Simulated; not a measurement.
# How long does CCSD(T) take for AlH2Se?

AlH2Se (SMILES [AlH2][Se-]) has 4 atoms, and is taken here with a charge of −1 and with spin multiplicity 1. A run at the CCSD(T)/def2-TZVPPD level (139 basis functions) took 6.5 s, on 2 threads of an Intel Xeon Platinum 8259CL (Cascade Lake).

Neighbour distances: Al–Se 2.22 Å, Al–H 1.62 Å. Single points, computed with an electronic-structure code. Settings: def2-TZVPPD (139 functions). Hardware for each run: 2 threads of an Intel Xeon Platinum 8259CL (Cascade Lake).

| Method | Energy (hartree) | Correlation energy (hartree) | HOMO–LUMO gap (eV) | Wall time | Notes |
| --- | --- | --- | --- | --- | --- |
| PBE-D4 | −2644.78795 | – | – | 1.4 s |  |
| r²SCAN-D4 | −2645.25051 | – | – | 2.2 s |  |
| B3LYP-D4 | −2645.35807 | – | – | 2.1 s |  |
| PBE0-D4 | −2644.88954 | – | 4.25 | 1.8 s |  |
| ωB97M-V | −2645.13064 | – | – | 6.0 s |  |
| CCSD(T) | −2643.41568 | −0.39788 | – | 6.5 s | 14 frozen orbitals |

At the same numerical settings on the same kind of machine, r²SCAN-D4 took about 1.6 times as long as PBE-D4, ωB97M-V about 4.5 times and CCSD(T) about 4.8 times.

The CCSD(T) run was launched with `dft run in.yaml --threads 2 --pin off --events-out ev --progress --plain --max-ram 4352MiB`.

Times are wall-clock times, each measured once on a shared host, where other jobs can slow it. The times of the program are those of a development build of December 2026. Unless noted, its times include a search for a lower state from other starts. The results hold for the settings shown, and need not be converged.
